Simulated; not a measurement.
The cost of calculations on MnBr2

MnBr2 has 3 atoms, and is taken here with a charge of −1 and with spin multiplicity 7, which need not be its ground state. A run at the PBE0-D4/def2-TZVPD level (162 basis functions) finished in 6.0 s, on 4 threads of an Arm Neoverse V2. Every run below took under ten seconds.

Neighbour distances: Mn–Br 2.34 Å. Single points, run with an electronic-structure code. Settings: def2-TZVPD (162 functions); unrestricted; no search from other starts. Hardware for each run: 4 threads of an Arm Neoverse V2.

Method     Energy (hartree)  Wall time  Notes
PBE-D4     −6298.45924       2.5 s      started from an earlier run
r²SCAN-D4  −6299.42649       8.0 s      started from an earlier run
PBE0-D4    −6298.66692       6.0 s

No ratio to PBE-D4 is drawn for r²SCAN-D4 or PBE0-D4, because of different settings or a start from an earlier run. The highest filled level lies above zero in at least one run, where the extra charge is then held only by the finite basis.

The PBE0-D4 run was launched with:
    dft run in.yaml --threads 4 --pin off --events-out ev --progress --plain --max-ram 3916MiB

Times are wall-clock times, each measured once on a host shared with other jobs, which makes it rough. The times of the program are those of a development build of December 2026. Results belong to these settings; their convergence is not shown here.
